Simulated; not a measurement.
How long does CCSDT(Q) take for GaSiN?

GaSiN has 3 atoms, and is taken here with a charge of +1 and with spin multiplicity 2. A run at the CCSDT(Q)/cc-pVTZ level (107 basis functions) took 38 s, on one NVIDIA H100 GPU and 2 threads of an AMD EPYC 7R13 (Zen 3).

Neighbour distances: Ga–N 1.88 Å, Si–N 1.57 Å. Single points, computed with an electronic-structure code. Settings: cc-pVTZ (107 functions); unrestricted.

Method    Energy (hartree)  Correlation energy (hartree)  Wall time  Hardware                                            Notes
PBE       −2268.36558       –                             7.0 s      1 × NVIDIA H100 + 2 threads, AMD EPYC 7R13 (Zen 3)
r²SCAN    −2268.78904       –                             4.3 s      1 × NVIDIA H100 + 2 threads, AMD EPYC 7R13 (Zen 3)
HF        −2266.43439       –                             13 s       1 thread, AMD EPYC 7R13 (Zen 3)
B3LYP     −2268.93143       –                             9.5 s      1 × NVIDIA H100 + 2 threads, AMD EPYC 7R13 (Zen 3)
PBE0      −2268.41881       –                             5.0 s      1 × NVIDIA H100 + 2 threads, AMD EPYC 7R13 (Zen 3)
ωB97M-V   −2268.73183       –                             8.5 s      1 × NVIDIA H100 + 2 threads, AMD EPYC 7R13 (Zen 3)
B2PLYP    −2268.29971       –                             8.0 s      1 × NVIDIA H100 + 2 threads, AMD EPYC 7R13 (Zen 3)  20 frozen orbitals
RPA@PBE   −2266.92456       −0.54551                      9.5 s      1 × NVIDIA H100 + 2 threads, AMD EPYC 7R13 (Zen 3)  20 frozen orbitals
CCSD(T)   −2266.78206       −0.34766                      16 s       1 × NVIDIA H100 + 2 threads, AMD EPYC 7R13 (Zen 3)  20 frozen orbitals
CCSDT(Q)  −2266.78480       −0.35041                      38 s       1 × NVIDIA H100 + 2 threads, AMD EPYC 7R13 (Zen 3)  20 frozen orbitals

No ratio to PBE is drawn for the higher levels, because of searches for a lower state. CCSDT(Q) lies 2.74 millihartree below CCSD(T). A busy host probably lengthened several of these runs.

The CCSDT(Q) run was launched with:
    dft run in.yaml --threads 2 --pin off --events-out ev --progress --plain --max-ram 24576MiB --backend cuda --devices 0, --max-vram 18GiB

Each time is the wall time of a single run on a host shared with other jobs, which makes it rough. Other jobs may have used the GPU too. The program was a development build of December 2026, and later builds may differ in speed. Unless noted, its times include a search for a lower state from other starts. Results belong to these settings; their convergence is not shown here.
